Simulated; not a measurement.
# The cost of calculations on WMoSi4

The system is a crystal of composition WMoSi4. A relaxation of cell and atoms at the r²SCAN level (6 atoms, 12×12×6 k mesh) needed 1.8 min, on 1 thread of an Arm Neoverse V2.

Starting cell: 6 atoms, space group P4/mmm, edges of 3.221, 3.221 and 7.881 Å, angles of 90°, 13.63 Å³ per atom. Relaxations of cell and atoms, run with an electronic-structure code. Settings: a 12×12×6 k mesh; no spin polarisation. Each one ran with 1 thread of an Arm Neoverse V2.
- PBE (plane waves to 420 eV with PAW): 47 s; relaxed volume 13.63 Å³/atom, no gap
- r²SCAN (plane waves to 500 eV with PAW): 1.8 min; relaxed volume 13.39 Å³/atom, no gap

No ratio is drawn from the two times, since the runs differ in settings.

The r²SCAN run was launched with `dft run input.yaml --threads 1 --pin off --max-ram 2560MiB --backend cpu --events-out ev --progress --plain --runs-dir out`.

Times are wall-clock times, each measured once on a shared host, where other jobs can slow it. The program was a development build of December 2026, and later builds may differ in speed. The results hold for the settings shown, and need not be converged.
